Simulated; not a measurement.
How long does r²SCAN take for C4H3BCl2?

C4H3BCl2 (SMILES ClC1=CBC=C1Cl) has 10 atoms, and is taken here as neutral and with spin multiplicity 1. A run at the r²SCAN-D4/def2-SVP level (121 basis functions) finished in 1.5 s, on 2 threads of an Intel Xeon 6975P-C (Granite Rapids). Every run below took under ten seconds.

Neighbour distances include: C–Cl 1.70 Å, C–C 1.34 to 1.50 Å, B–C 1.57 Å, C–H 1.08 Å. Single points, run with an electronic-structure code. Each run used 2 threads of an Intel Xeon 6975P-C (Granite Rapids).

Method     Basis                     Energy (hartree)  HOMO–LUMO gap (eV)  Wall time  Notes
r²SCAN-D4  def2-SVP (121 functions)  −1098.83632       1.92                1.5 s      no search from other starts
HF         STO-3G (46 functions)     −1084.82286       –                   0.20 s

No ratio is drawn from the two times, since the runs differ in settings.

The r²SCAN-D4/def2-SVP run was launched with:
    dft run input.yaml --threads 2 --pin off --max-ram 5220MiB --events-out events.jsonl --progress --plain --runs-dir runs

Each time is the wall time of a single run on a host shared with other jobs, which makes it rough. The times of the program are those of a development build of December 2026. Unless noted, its times include a search for a lower state from other starts. The results hold for the settings shown, and need not be converged.
